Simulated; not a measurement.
# RbHF2: results and run times by method

The system is a periodic cell of composition RbHF2. A relaxation of cell and atoms at the r²SCAN level (8 atoms, 6×6×6 k mesh) needed 2.3 min, on 1 thread of an Arm Neoverse V2. Every run below took under five minutes.

Starting cell: 8 atoms, edges of 5.468 Å, angles of 97.9°, 115.3° and 115.8°, 15.27 Å³ per atom. Relaxations of cell and atoms, computed with an electronic-structure code. Settings: a 6×6×6 k mesh; no spin polarisation.

| Method | Basis | Relaxed volume (Å³/atom) | Gap (eV) | Wall time | Hardware |
| --- | --- | --- | --- | --- | --- |
| PBE | PAW, 420 eV | 16.49 | 6.67 | 4.7 min | 1 thread, Arm Neoverse N1 |
| r²SCAN | PAW, 500 eV | 15.38 | 7.69 | 2.3 min | 1 thread, Arm Neoverse V2 |

No cost ratio is given, since the runs differ in hardware and settings.

The r²SCAN run was launched with `dft run input.yaml --threads 1 --pin off --max-ram 2560MiB --backend cpu --events-out ev --progress --plain --runs-dir out`.

Times are wall-clock times, each measured once on a host shared with other jobs, which makes it rough. The times of the program are those of a development build of December 2026. Gaps are read on the k mesh, which can miss the band edges. Results belong to these settings; their convergence is not shown here.
